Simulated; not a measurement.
# The cost of calculations on LaI3

The system is a crystal of composition LaI3. A run at the r²SCAN level (8 atoms, 6×6×4 k mesh) finished in 38 s, on 4 threads of an Arm Neoverse V2. Every run below took under five minutes.

Cell: 8 atoms, space group Cmcm, edges of 7.340, 7.340 and 10.070 Å, angles of 90°, 90° and 144.9°, 39.02 Å³ per atom. Single points with forces, stress and bands on a path, computed with an electronic-structure code. Settings: a 6×6×4 k mesh; no spin polarisation. Each one ran with 4 threads of an Arm Neoverse V2.
- PBE (plane waves to 420 eV with PAW; also fields on a grid): 33 s; gap 1.83 eV, pressure 0.9 GPa, largest force 0.064 eV/Å
- r²SCAN (plane waves to 500 eV with PAW): 38 s; gap 2.19 eV, pressure 0.8 GPa, largest force 0.022 eV/Å

No ratio is drawn from the two times, since the runs differ in settings.

Starting cell: 8 atoms, space group Cmcm, edges of 7.417, 7.417 and 9.907 Å, angles of 90°, 90° and 145.7°, 38.42 Å³ per atom. Relaxation of cell and atoms, computed with an electronic-structure code. Further output: fields on a grid. Settings: plane waves to 500 eV with PAW; a 6×6×2 k mesh; no spin polarisation. r²SCAN+rVV10 took 2.9 min on 4 threads of an Arm Neoverse V2. Result: relaxed volume 39.05 Å³/atom, gap 2.16 eV.

The r²SCAN run was launched with `dft run input.yaml --threads 4 --pin off --max-ram 5529MiB --backend cpu --events-out ev --progress --plain --runs-dir out`.

Each time is the wall time of a single run on a host shared with other jobs, which makes it rough. The times of the program are those of a development build of December 2026. Gaps are read on the k mesh, which can miss the band edges. Results belong to these settings; their convergence is not shown here.
